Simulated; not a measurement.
CH3OTe: results and run times by method

CH3OTe has 6 atoms, and is taken here with a charge of −1 and with spin multiplicity 1. A run at the CCSD(T)/def2-TZVPPD level (187 basis functions) took 2.0 min, on 2 threads of an Arm Neoverse V1. Every run below took under five minutes.

Neighbour distances: Te–O 1.84 Å, C–Te 2.01 Å, Te–H 1.75 Å, C–H 1.09 Å. Single points, run with an electronic-structure code. Settings: def2-TZVPPD (187 functions); core potential. Each one ran with 2 threads of an Arm Neoverse V1.

Method     Energy (hartree)  Correlation energy (hartree)  HOMO–LUMO gap (eV)  Wall time  Notes
PBE-D4     −383.01502        –                             –                   2.2 s
r²SCAN-D4  −383.18621        –                             –                   5.5 s
B3LYP-D4   −383.24225        –                             –                   4.3 s
PBE0-D4    −383.02162        –                             3.89                4.4 s
ωB97M-V    −383.05980        –                             –                   14 s
CCSD(T)    −382.34877        −0.94193                      –                   2.0 min    6 frozen orbitals

With matching settings and hardware, r²SCAN-D4 took about 2.5 times as long as PBE-D4, ωB97M-V about 6.1 times and CCSD(T) about 53 times.

The CCSD(T) run was launched with:
    dft run in.yaml --threads 2 --pin off --events-out ev --progress --plain --max-ram 4352MiB

Times are wall-clock times, each measured once on a shared host, where other jobs can slow it. The program was a development build of December 2026, and later builds may differ in speed. Unless noted, its times include a search for a lower state from other starts. Results belong to these settings; their convergence is not shown here.
